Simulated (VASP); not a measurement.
# CsMo2AlO8: results and run times by method

The system is a crystal of composition CsMo2AlO8. A run at the r²SCAN level (12 atoms, 5×5×3 k mesh) took 9.3 min in VASP, with 1 MPI rank on an Intel Xeon Platinum 8375C (Ice Lake). Every run below took under ten minutes.

Cell: 12 atoms, space group P-3m1, edges of 5.551, 5.551 and 8.037 Å, angles of 90°, 90° and 120°, 17.87 Å³ per atom. Single points with forces and stress, computed with VASP 6.6.1. Settings: a 5×5×3 k mesh; no spin polarisation.
- PBE (plane waves to 600 eV with PAW (Al, Cs_sv, Mo_sv, O)): 2.9 min with 1 MPI rank on an AMD EPYC 7R13 (Zen 3); gap 3.93 eV, pressure 2.4 GPa, largest force 0.111 eV/Å
- r²SCAN (plane waves to 580 eV with PAW (Al, Cs_sv, Mo_sv, O); also field gradients): 9.3 min with 1 MPI rank on an Intel Xeon Platinum 8375C (Ice Lake); gap 4.30 eV, pressure −0.4 GPa, largest force 0.307 eV/Å

No ratio is drawn from the two times, since the runs differ in hardware and settings. The time of r²SCAN includes a first step with PBE, which took 2.0 min.

Each step of the r²SCAN run was launched with `mpirun -np 1 vasp_std > vasp.out`.

Times are wall-clock times, each measured once on a host shared with other jobs, which makes it rough. Gaps are read on the k mesh, which can miss the band edges. Results belong to these settings; their convergence is not shown here.
